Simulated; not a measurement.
Mg3Cl4: results and run times by method

Mg3Cl4 has 7 atoms, and is taken here with a charge of +1 and with spin multiplicity 2. A run at the CCSD(T)/def2-SVP level (126 basis functions) needed 1.7 min, on 4 threads of an Arm Neoverse V1, building on an earlier run. Every run below took under five minutes.

Neighbour distances: Mg–Cl 2.18 to 2.46 Å, Mg–Mg 3.28 Å. Single points, run with an electronic-structure code. Settings: unrestricted; no search from other starts; started from an earlier run. Hardware for each run: 4 threads of an Arm Neoverse V1.

Method      Basis                      Energy (hartree)  Correlation energy (hartree)  Wall time  Notes
PBE-D4      def2-TZVP (244 functions)  −2440.09315       –                             8.0 s      also forces
r²SCAN-D4   def2-TZVP (244 functions)  −2441.02912       –                             18 s
B3LYP-D4    def2-TZVP (244 functions)  −2441.34798       –                             19 s
PBE0-D4     def2-TZVP (244 functions)  −2440.30294       –                             20 s
r²SCANh-D4  def2-TZVP (244 functions)  −2441.01808       –                             30 s
MP2         def2-TZVP (244 functions)  −2438.35815       −1.29444                      9.5 s      23 frozen orbitals
CCSD(T)     def2-SVP (126 functions)   −2436.91031       −0.67262                      1.7 min    23 frozen orbitals

No ratio to PBE-D4/def2-TZVP is drawn for the higher levels, since the runs differ in settings.

The CCSD(T)/def2-SVP run was launched with:
    dft run in.yaml --threads 4 --pin off --events-out ev --progress --plain --max-ram 4787MiB

Times are wall-clock times, each measured once on a shared host, where other jobs can slow it. The program was a development build of December 2026, and later builds may differ in speed. Results belong to these settings; their convergence is not shown here.
